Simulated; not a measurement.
# What r²SCAN and PBE0 cost for GaPNH

GaPNH (SMILES [NH]1[P-][Ga+]1) has 4 atoms, and is taken here as neutral and with spin multiplicity 3, which need not be its ground state. A geometry optimisation at the PBE0/def2-TZVP level (122 basis functions) finished in 64 s, on 1 thread of an Arm Neoverse V2. Every run below took under five minutes.

Neighbour distances: Ga–P 2.64 Å, Ga–N 2.01 Å, P–N 1.67 Å, N–H 1.01 Å. Single points, computed with an electronic-structure code. Settings: unrestricted. Hardware for each run: 1 thread of an Arm Neoverse V2.

| Method | Basis | Energy (hartree) | Wall time | Notes |
| --- | --- | --- | --- | --- |
| r²SCAN-D4 | def2-SVP (69 functions) | −2321.05887 | 2.5 s | no search from other starts |
| HF | STO-3G (33 functions) | −2292.17970 | 2.8 s |  |

No ratio is drawn from the two times, since the runs differ in settings. ⟨S²⟩ of the unrestricted determinant reaches 2.57, against 2.00 for a pure spin state.

Neighbour distances at the start: Ga–P 2.64 Å, Ga–N 2.01 Å, P–N 1.67 Å, N–H 1.01 Å. Geometry optimisation, run with an electronic-structure code. Settings: def2-TZVP (122 functions); unrestricted. PBE0 took 64 s on 1 thread of an Arm Neoverse V2. Result: energy −2321.11569 hartree, dipole 2.21 D.

The PBE0/def2-TZVP run was launched with `dft run in.yaml --threads 1 --pin off --events-out ev --progress --plain --max-ram 2176MiB`.

Times are wall-clock times, each measured once on a host shared with other jobs, which makes it rough. The times of the program are those of a development build of December 2026. Unless noted, its times include a search for a lower state from other starts. The results hold for the settings shown, and need not be converged.
